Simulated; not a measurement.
# The cost of calculations on BaIn2Te4

The system is a crystal of composition BaIn2Te4. A run at the r²SCAN level (14 atoms, 4×4×2 k mesh) needed 1.7 min, on 2 threads of an AMD EPYC (Zen 3).

Cell: 14 atoms, space group Cccm, edges of 6.717, 6.717 and 11.634 Å, angles of 90°, 90° and 119.8°, 32.54 Å³ per atom. Single points with forces and stress, computed with an electronic-structure code. Settings: no spin polarisation.

| Method | Basis | k mesh | Gap (eV) | Pressure (GPa) | Largest force (eV/Å) | Wall time | Hardware | Notes |
| --- | --- | --- | --- | --- | --- | --- | --- | --- |
| PBE | PAW, 420 eV | 4×4×4 | 0.99 | 10.0 | 1.735 | 93 s | 4 threads, Arm Neoverse N1 | also Bader charges and fields on a grid |
| r²SCAN | PAW, 500 eV | 4×4×2 | 1.28 | 9.6 | 1.488 | 1.7 min | 2 threads, AMD EPYC (Zen 3) |  |

No ratio is drawn from the two times, since the runs differ in hardware and settings. The forces show that the atoms are well away from equilibrium.

The starting cell is the same as above. Relaxation of cell and atoms, computed with an electronic-structure code. Settings: plane waves to 500 eV with PAW; a 4×4×2 k mesh; no spin polarisation. r²SCAN took 9.0 min on 2 threads of an AMD EPYC (Zen 3). Result: relaxed volume 38.93 Å³/atom, gap 1.33 eV.

The r²SCAN (single point) run was launched with `dft run input.yaml --threads 2 --pin off --max-ram 5120MiB --backend cpu --events-out ev --progress --plain --runs-dir out`.

Each time is the wall time of a single run on a shared host, where other jobs can slow it. The times of the program are those of a development build of December 2026. Gaps are read on the k mesh, which can miss the band edges. Results belong to these settings; their convergence is not shown here.
